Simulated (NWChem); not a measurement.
# C2H3BBr: results and run times by method

C2H3BBr (SMILES C#C[BH2-]Br) has 7 atoms, and is taken here with a charge of −1 and with spin multiplicity 1. A run at the B3LYP/6-31G* level (86 basis functions) took 44 s in NWChem, on 1 thread of an Intel Xeon Platinum 8488C (Sapphire Rapids). Every run below took under a minute.

Neighbour distances include: B–Br 2.07 Å, C–C 1.20 Å, B–C 1.56 Å, C–H 1.06 Å. Single points with forces, run with NWChem 7.3.0. Each run used 1 thread of an Intel Xeon Platinum 8488C (Sapphire Rapids).

| Method | Basis | Energy (hartree) | HOMO–LUMO gap (eV) | Wall time | Notes |
| --- | --- | --- | --- | --- | --- |
| HF | 3-21G (55 functions) | −2661.65466 | 14.38 | 5.7 s |  |
| B3LYP | 6-31G* (86 functions) | −2676.78129 | 7.26 | 44 s | Cartesian functions |

No cost ratio is given, since the runs differ in settings.

The B3LYP/6-31G* run was launched with `nwchem c2h3bbr.nw > c2h3bbr.out`.

Each time is the wall time of a single run on a shared host, where other jobs can slow it. The results hold for the settings shown, and need not be converged.
